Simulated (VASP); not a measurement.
# How long does r²SCAN take for LuPt2?

The system is a periodic cell of composition LuPt2. A run at the r²SCAN level (3 atoms, 2×2×2 shifted k mesh) took 65 s in VASP, with 1 MPI rank on an AMD EPYC 7R13 (Zen 3). Every run below took under five minutes.

Cell: 3 atoms, edges of 4.489, 4.313 and 4.577 Å, angles of 61.1°, 61.9° and 61.5°, 21.58 Å³ per atom. Single points with forces and stress, run with VASP 6.6.1. Settings: a 2×2×2 shifted k mesh; no spin polarisation.

| Method | Basis | Gap (eV) | Pressure (GPa) | Largest force (eV/Å) | Wall time | Hardware | Notes |
| --- | --- | --- | --- | --- | --- | --- | --- |
| PBE | PAW (Lu, Pt), 600 eV | none | 1.3 | 1.057 | 13 s | 1 MPI rank, Intel Xeon Platinum 8488C (Sapphire Rapids) | also fields on a grid |
| r²SCAN | PAW (Lu, Pt), 660 eV | none | −1.5 | 1.048 | 65 s | 1 MPI rank, AMD EPYC 7R13 (Zen 3) |  |

No ratio is drawn from the two times, since the runs differ in hardware and settings. The forces show that the atoms are well away from equilibrium. The time of r²SCAN includes a first step with PBE, which took 15 s.

Each step of the r²SCAN run was launched with `mpirun -np 1 vasp_std > vasp.out`.

Each time is the wall time of a single run on a host shared with other jobs, which makes it rough. The 2×2×2 mesh is coarse, and a denser one would cost more. Results belong to these settings; their convergence is not shown here.
